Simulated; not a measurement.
# How long does RPA@PBE take for WSe2?

WSe2 has 3 atoms, and is taken here as neutral and with spin multiplicity 3, which need not be its ground state. A run at the RPA@PBE/def2-TZVP level (136 basis functions) took 1.9 s, on 4 threads of an AMD EPYC 9R45 (Zen 5), building on an earlier run.

Neighbour distances: W–Se 2.27 Å. Single points, computed with an electronic-structure code. Settings: def2-TZVP (136 functions); unrestricted; no search from other starts; core potential; started from an earlier run. Each one ran with 4 threads of an AMD EPYC 9R45 (Zen 5).

| Method | Energy (hartree) | Correlation energy (hartree) | Wall time | Notes |
| --- | --- | --- | --- | --- |
| PBE-D4 | −4869.56559 | – | 1.0 s |  |
| revPBE-D4 | −4869.92379 | – | 1.1 s |  |
| r²SCAN-D4 | −4870.25193 | – | 2.5 s |  |
| LC-ωPBE | −4869.54577 | – | 3.5 s |  |
| PBE0-D4 | −4869.65306 | – | 2.0 s |  |
| r²SCANh-D4 | −4870.21809 | – | 2.9 s |  |
| PBE-QIDH | −4868.88016 | – | 3.1 s | 18 frozen orbitals |
| RPA@PBE | −4867.31111 | −1.26723 | 1.9 s | 18 frozen orbitals |

No ratio to PBE-D4 is drawn for the higher levels, because of a start from an earlier run. ⟨S²⟩ of the unrestricted determinant reaches 2.41, against 2.00 for a pure spin state.

The RPA@PBE run was launched with `dft run in.yaml --threads 4 --pin off --events-out ev --progress --plain --max-ram 3916MiB`.

Each time is the wall time of a single run on a host shared with other jobs, which makes it rough. The times of the program are those of a development build of December 2026. Results belong to these settings; their convergence is not shown here.
